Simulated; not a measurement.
# How long does HSE06 take for AlSi46C48?

The system is a supercell of composition AlSi46C48 with a charge of +2 per cell. A run at the HSE06 level (95 atoms, 1×1×1 shifted k mesh) finished in 21 min, on 7 threads of an Arm Neoverse V2.

Starting cell: 95 atoms, edges of 9.234, 10.663 and 10.076 Å, angles of 90°, 10.44 Å³ per atom. Relaxation of the atoms, computed with an electronic-structure code. Further output: populations. Settings: plane waves to 420 eV with PAW; a 1×1×1 shifted k mesh; spin-polarised; symmetry off. PBEsol took 3.3 min on 7 threads of an Arm Neoverse V2. Result: gap 0.06 eV, net moment 0.91 μB.

Cell: 95 atoms, edges of 9.234, 10.663 and 10.076 Å, angles of 90°, 10.44 Å³ per atom. Its atoms' positions may differ from those above. Single point with forces, populations and analysis of states, computed with an electronic-structure code. Settings: plane waves to 420 eV with PAW; a 1×1×1 shifted k mesh; spin-polarised; symmetry off. HSE06 took 21 min on 7 threads of an Arm Neoverse V2. Result: largest force 0.511 eV/Å.

At one k point in this cell, the results of HSE06 may be off. The forces show that the atoms are well away from equilibrium.

Times are wall-clock times, each measured once on a shared host, where other jobs can slow it. The times of the program are those of a development build of December 2026. With spin, its times can include a search for a lower state. Gaps lie between the cell's highest filled and lowest empty level on the k mesh. Some runs may not have reached the lowest state. Results belong to these settings; their convergence is not shown here.
